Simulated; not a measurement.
# What PBE and CCSD(T) cost for CH3InS

CH3InS has 6 atoms, and is taken here as neutral and with spin multiplicity 1. A run at the CCSD(T)/def2-TZVPP level (165 basis functions) took 17 s, on 4 threads of an Arm Neoverse V2. Every run below took under a minute.

Neighbour distances: In–S 2.18 Å, In–C 2.11 Å, C–H 1.09 Å. Single points, computed with an electronic-structure code. Settings: core potential. Each one ran with 4 threads of an Arm Neoverse V2.

| Method | Basis | Energy (hartree) | Correlation energy (hartree) | HOMO–LUMO gap (eV) | Wall time | Notes |
| --- | --- | --- | --- | --- | --- | --- |
| BLYP-D4 | def2-TZVPP (165 functions) | −628.23695 | – | – | 0.90 s |  |
| PBE-D4 | def2-TZVPP (165 functions) | −628.07292 | – | – | 0.90 s |  |
| B97M-V | def2-TZVPP (165 functions) | −628.19259 | – | – | 4.1 s |  |
| r²SCAN-D4 | def2-TZVPP (165 functions) | −628.31194 | – | – | 2.1 s |  |
| B3LYP-D4 | def2-TZVPP (165 functions) | −628.38695 | – | – | 1.1 s |  |
| PBE0-D4 | def2-TZVPP (165 functions) | −628.10602 | – | 5.35 | 1.2 s |  |
| ωB97M-V | def2-TZVPP (165 functions) | −628.18956 | – | – | 3.8 s |  |
| B2PLYP | def2-TZVPP (165 functions) | −627.91398 | – | – | 2.3 s | 10 frozen orbitals |
| MP2 | def2-QZVPP (299 functions) | −627.26496 | −0.84760 | – | 4.8 s | 10 frozen orbitals |
| RPA@PBE | def2-TZVPP (165 functions) | −627.34042 | −0.98074 | – | 2.6 s | 10 frozen orbitals |
| CCSD(T) | def2-TZVPP (165 functions) | −627.08100 | −0.67789 | – | 17 s | 10 frozen orbitals |

With matching settings and hardware, B2PLYP/def2-TZVPP took about 0.56 times as long as B97M-V/def2-TZVPP, RPA@PBE/def2-TZVPP about 0.63 times and CCSD(T)/def2-TZVPP about 4.1 times. A ratio under one can come from fewer iterations or a quieter host. No ratio to B97M-V/def2-TZVPP is drawn for MP2/def2-QZVPP, since the runs differ in settings.

The CCSD(T)/def2-TZVPP run was launched with `dft run in.yaml --threads 4 --pin off --events-out ev --progress --plain --max-ram 9574MiB`.

Each time is the wall time of a single run on a shared host, where other jobs can slow it. The program was a development build of December 2026, and later builds may differ in speed. Unless noted, its times include a search for a lower state from other starts. Results belong to these settings; their convergence is not shown here.
